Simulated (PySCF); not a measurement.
# The cost of calculations on PrSF

PrSF has 3 atoms, and is taken here as neutral and with spin multiplicity 1. A run at the r²SCAN level (65 basis functions) finished in 2.0 s in PySCF, on 2 threads of an Arm Neoverse V2, building on an earlier run. Every run below took under ten seconds.

Neighbour distances: Pr–S 2.40 Å, Pr–F 2.08 Å. Single points with forces, computed with PySCF 2.14.0. Settings: Pr lcecp-1-SVP with ECP48, S def2-SVP, F def2-SVP (65 functions); density fitting; 2 f electrons in the core, outside the multiplicity; started from an earlier run. Each one ran with 2 threads of an Arm Neoverse V2.
- TPSS: 2.2 s; energy −530.85963 hartree, HOMO–LUMO gap 2.05 eV, dipole 8.08 D
- r²SCAN: 2.0 s; energy −530.76825 hartree, HOMO–LUMO gap 2.48 eV, dipole 8.29 D

No cost ratio is given, because of a start from an earlier run.

The r²SCAN run was launched with `OMP_NUM_THREADS=2 python run.py`.

Times are wall-clock times, each measured once on a shared host, where other jobs can slow it. The results hold for the settings shown, and need not be converged.
